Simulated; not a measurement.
The cost of calculations on CH3FSnTe

CH3FSnTe (SMILES [CH3][Sn]#[Te]F) has 7 atoms, and is taken here as neutral and with spin multiplicity 1. A run at the r²SCAN-D4/def2-SVP level (95 basis functions) finished in 8.4 s, on 1 thread of an AMD EPYC (Zen 3).

Neighbour distances: Sn–Te 2.74 Å, Te–F 2.01 Å, Sn–C 2.23 Å, C–H 1.09 Å. Single points, computed with an electronic-structure code. Each one ran with 1 thread of an AMD EPYC (Zen 3).

Method     Basis                    Energy (hartree)  Wall time  Notes
r²SCAN-D4  def2-SVP (95 functions)  −622.09222        8.4 s      no search from other starts; core potential
HF         STO-3G (67 functions)    −12647.60883      8.1 s

No ratio is drawn from the two times, since the runs differ in settings. A busy host probably lengthened the run of HF/STO-3G.

The r²SCAN-D4/def2-SVP run was launched with:
    dft run input.yaml --threads 1 --pin off --max-ram 2610MiB --events-out events.jsonl --progress --plain --runs-dir runs

Times are wall-clock times, each measured once on a host shared with other jobs, which makes it rough. The times of the program are those of a development build of December 2026. Unless noted, its times include a search for a lower state from other starts. The results hold for the settings shown, and need not be converged.
